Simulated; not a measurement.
# C5H5N3: results and run times by method

C5H5N3 (SMILES C#Cn1cc(N)cn1) has 13 atoms, and is taken here as neutral and with spin multiplicity 1. A run at the CCSD(T)/def2-SVP level (137 basis functions) took 53 s, on 2 threads of an Arm Neoverse V2.

Neighbour distances include: N–N 1.34 Å, C–N 1.32 to 1.38 Å, C–C 1.21 to 1.43 Å, N–H 1.01 Å. Single points, run with an electronic-structure code. Each one ran with 2 threads of an Arm Neoverse V2.
- MP2 (def2-TZVPP, 318 functions; 8 frozen orbitals): 16 s; energy −356.98842 hartree, correlation energy −1.38186 hartree
- CCSD(T) (def2-SVP, 137 functions; 8 frozen orbitals): 53 s; energy −356.41918 hartree, correlation energy −1.21450 hartree

No ratio is drawn from the two times, since the runs differ in settings.

Another geometry was used too. Neighbour distances include: N–N 1.33 Å, C–N 1.31 to 1.39 Å, C–C 1.20 to 1.42 Å, N–H 1.01 Å. Single point, computed with an electronic-structure code. Settings: def2-SVP (137 functions); no search from other starts. r²SCAN-D4 took 3.3 s on 2 threads of an Arm Neoverse V2. Result: energy −357.21391 hartree, HOMO–LUMO gap 4.03 eV.

The CCSD(T)/def2-SVP run was launched with `dft run input.yaml --threads 2 --pin off --max-ram 5220MiB --events-out events.jsonl --progress --plain --runs-dir runs`.

Each time is the wall time of a single run on a host shared with other jobs, which makes it rough. The program was a development build of December 2026, and later builds may differ in speed. Unless noted, its times include a search for a lower state from other starts. The results hold for the settings shown, and need not be converged.
